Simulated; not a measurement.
# What HF and r²SCAN cost for InHSeOCl

InHSeOCl (SMILES [Cl][In][O][SeH]) has 5 atoms, and is taken here as neutral and with spin multiplicity 2. A run at the r²SCAN-D4/def2-SVP level (95 basis functions) needed 2.8 s, on 2 threads of an Intel Xeon Platinum 8375C (Ice Lake).

Neighbour distances: In–Cl 2.43 Å, In–O 2.39 Å, Se–O 1.66 Å, Se–H 1.48 Å. Single points, run with an electronic-structure code. Settings: unrestricted. Each one ran with 2 threads of an Intel Xeon Platinum 8375C (Ice Lake).

| Method | Basis | Energy (hartree) | Wall time | Notes |
| --- | --- | --- | --- | --- |
| r²SCAN-D4 | def2-SVP (95 functions) | −3127.23552 | 2.8 s | no search from other starts; core potential |
| HF | STO-3G (60 functions) | −8585.44112 | 4.5 s |  |

No ratio is drawn from the two times, since the runs differ in settings.

The r²SCAN-D4/def2-SVP run was launched with `dft run input.yaml --threads 2 --pin off --max-ram 4350MiB --events-out events.jsonl --progress --plain --runs-dir runs`.

Each time is the wall time of a single run on a shared host, where other jobs can slow it. The program was a development build of December 2026, and later builds may differ in speed. Unless noted, its times include a search for a lower state from other starts. The results hold for the settings shown, and need not be converged.
